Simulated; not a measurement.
What PBE and CCSD(T) cost for CH7NO2Si

CH7NO2Si (SMILES N[SiH2]OCO) has 12 atoms, and is taken here as neutral and with spin multiplicity 1. A run at the CCSD(T)/def2-TZVPP level (264 basis functions) finished in 3.8 min, on 4 threads of an Arm Neoverse V1.

Neighbour distances include: Si–O 1.66 Å, Si–N 1.70 Å, C–O 1.40 Å, Si–H 1.48 to 1.49 Å. Single points, run with an electronic-structure code. Hardware for each run: 4 threads of an Arm Neoverse V1.

Method     Basis                       Energy (hartree)  Correlation energy (hartree)  HOMO–LUMO gap (eV)  Dipole (D)  Wall time  Notes
PBE-D4     def2-TZVPP (264 functions)  −536.76502        –                             6.10                1.85        2.6 s      also forces
r²SCAN-D4  def2-TZVPP (264 functions)  −537.04006        –                             7.01                1.87        4.9 s      also forces
B3LYP-D4   def2-TZVPP (264 functions)  −537.23452        –                             7.86                1.82        5.5 s      also forces
PBE0-D4    def2-TZVPP (264 functions)  −536.80369        –                             8.43                –           3.2 s
ωB97X-V    def2-TZVPP (264 functions)  −537.06953        –                             12.82               –           8.5 s
B2PLYP     def2-TZVPP (264 functions)  −536.89768        –                             –                   –           6.5 s      9 frozen orbitals
MP2        def2-QZVPP (508 functions)  −536.32680        −1.06129                      –                   –           43 s       9 frozen orbitals
CCSD(T)    def2-TZVPP (264 functions)  −536.30249        −1.05857                      –                   –           3.8 min    9 frozen orbitals

On like hardware and at like settings, r²SCAN-D4/def2-TZVPP took about 1.9 times as long as PBE-D4/def2-TZVPP, and B3LYP-D4/def2-TZVPP about 2.1 times. No ratio to PBE-D4/def2-TZVPP is drawn for the other higher levels, since the runs differ in settings.

The CCSD(T)/def2-TZVPP run was launched with:
    dft run in.yaml --threads 4 --pin off --events-out ev --progress --plain --max-ram 10444MiB

Each time is the wall time of a single run on a shared host, where other jobs can slow it. The program was a development build of December 2026, and later builds may differ in speed. Unless noted, its times include a search for a lower state from other starts. The results hold for the settings shown, and need not be converged.
